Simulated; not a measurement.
# How long does HSE06 take for AuGe64?

The system is a supercell of composition AuGe64 with a charge of +2 per cell. A run at the HSE06 level (65 atoms, 1×1×1 shifted k mesh) needed 99 s, on one NVIDIA GB200 GPU and 8 threads of an Arm Neoverse V2. Every run below took under five minutes.

Cell: 65 atoms, edges of 11.351 Å, angles of 90°, 22.50 Å³ per atom. Single point with forces, populations and analysis of states, computed with an electronic-structure code. Settings: plane waves to 420 eV with PAW; a 1×1×1 shifted k mesh; spin-polarised; symmetry off. HSE06 took 99 s on one NVIDIA GB200 GPU and 8 threads of an Arm Neoverse V2. Result: largest force 0.054 eV/Å.

At one k point in this cell, the results of HSE06 may be off.

Starting cell: 65 atoms, edges of 11.351 Å, angles of 90°, 22.50 Å³ per atom. Its atoms' positions may differ from those above. Relaxation of the atoms, computed with an electronic-structure code. Further output: populations. Settings: plane waves to 420 eV with PAW; a 1×1×1 shifted k mesh; spin-polarised; symmetry off. PBEsol took 22 s on one NVIDIA GB200 GPU and 8 threads of an Arm Neoverse V2. Result: no gap.

The HSE06 run was launched with `dft run in.yaml --threads 8 --pin off --max-ram 118750MiB --runs-dir r --events-out ev --progress --plain --backend cuda --devices 0, --max-vram 170GiB`.

Times are wall-clock times, each measured once on a shared host, where other jobs can slow it. Other jobs may have used the GPU too. The times of the program are those of a development build of December 2026. With spin, its times can include a search for a lower state. The 1×1×1 mesh is coarse, and a denser one would cost more. Some runs may not have reached the lowest state. The results hold for the settings shown, and need not be converged.
